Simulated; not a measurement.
# CH9FGe2N2 at 4 levels of theory: results, times and hardware

CH9FGe2N2 (SMILES C[NH][GeH2][NH][GeH2][F]) has 15 atoms, and is taken here as neutral and with spin multiplicity 1. A run at the CCSD(T)/def2-SVP level (165 basis functions) finished in 66 s, on 4 threads of an Arm Neoverse V2.

Neighbour distances include: Ge–F 1.76 Å, Ge–N 1.82 to 1.85 Å, C–N 1.45 Å, Ge–H 1.53 to 1.55 Å. Single points, run with an electronic-structure code. Hardware for each run: 4 threads of an Arm Neoverse V2.
- PBE0 (def2-SVPD, 231 functions; also forces): 7.5 s; energy −4405.44688 hartree, HOMO–LUMO gap 6.96 eV, dipole 3.04 D
- MP2 (def2-TZVPP, 346 functions; 22 frozen orbitals): 9.9 s; energy −4403.72685 hartree, correlation energy −1.36875 hartree
- CCSD(T) (def2-SVP, 165 functions; 22 frozen orbitals): 66 s; energy −4402.72521 hartree, correlation energy −1.20368 hartree

No ratio to PBE0/def2-SVPD is drawn for MP2/def2-TZVPP or CCSD(T)/def2-SVP, since the runs differ in settings.

Another geometry was used too. Neighbour distances include: Ge–F 1.76 Å, Ge–N 1.79 to 1.82 Å, C–N 1.46 Å, Ge–H 1.49 to 1.52 Å. Single point, computed with an electronic-structure code. Settings: def2-SVP (165 functions); no search from other starts. r²SCAN-D4 took 2.2 s on 4 threads of an Arm Neoverse V2. Result: energy −4406.07375 hartree.

The CCSD(T)/def2-SVP run was launched with `dft run input.yaml --threads 4 --pin off --max-ram 7830MiB --events-out events.jsonl --progress --plain --runs-dir runs`.

Times are wall-clock times, each measured once on a shared host, where other jobs can slow it. The program was a development build of December 2026, and later builds may differ in speed. Unless noted, its times include a search for a lower state from other starts. Results belong to these settings; their convergence is not shown here.
